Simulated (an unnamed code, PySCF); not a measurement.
# How long does PBE0 take for C4H6F3NS?

C4H6F3NS (SMILES CN(C)C(=S)C(F)(F)F) has 15 atoms, and is taken here as neutral and with spin multiplicity 1. An NMR calculation at the PBE0/IGLO-II level (247 basis functions) took 57 s in PySCF, on 1 thread of an Arm Neoverse N1.

Neighbour distances include: C–S 1.64 Å, C–F 1.32 to 1.35 Å, C–N 1.34 to 1.45 Å, C–C 1.52 Å. NMR calculations, computed with PySCF 2.14.0 (with in-house routines). Settings: density fitting.

| Method | Basis | Mean C shielding (ppm) | Mean H shielding (ppm) | HOMO–LUMO gap (eV) | Wall time | Hardware | Notes |
| --- | --- | --- | --- | --- | --- | --- | --- |
| OLYP | pcSseg-1 (190 functions) | 87.4 | 28.15 | 2.82 | 57 s | 1 thread, Arm Neoverse N1 |  |
| BHandHLYP | pcSseg-1 (190 functions) | 85.1 | 28.36 | 6.98 | 21 s | 1 thread, Arm Neoverse V2 | also field gradients |
| PBE0 | IGLO-II (247 functions) | 89.6 | 28.57 | 4.87 | 57 s | 1 thread, Arm Neoverse N1 |  |

No ratio to OLYP/pcSseg-1 is drawn for BHandHLYP/pcSseg-1 or PBE0/IGLO-II, since the runs differ in hardware or settings.

Neighbour distances include: C–S 1.64 Å, C–F 1.32 to 1.35 Å, C–N 1.34 to 1.45 Å, C–C 1.52 Å. Single point, run with the unnamed code. Settings: def2-SVP (160 functions); no search from other starts. r²SCAN-D4 result: energy −907.73011 hartree.

The r²SCAN-D4/def2-SVP run was launched with `dft run input.yaml --threads 4 --pin off --max-ram 7830MiB --events-out events.jsonl --progress --plain --runs-dir runs`.

Times are wall-clock times, each measured once on a host shared with other jobs, which makes it rough. The unnamed code was a development build of December 2026. The results hold for the settings shown, and need not be converged.
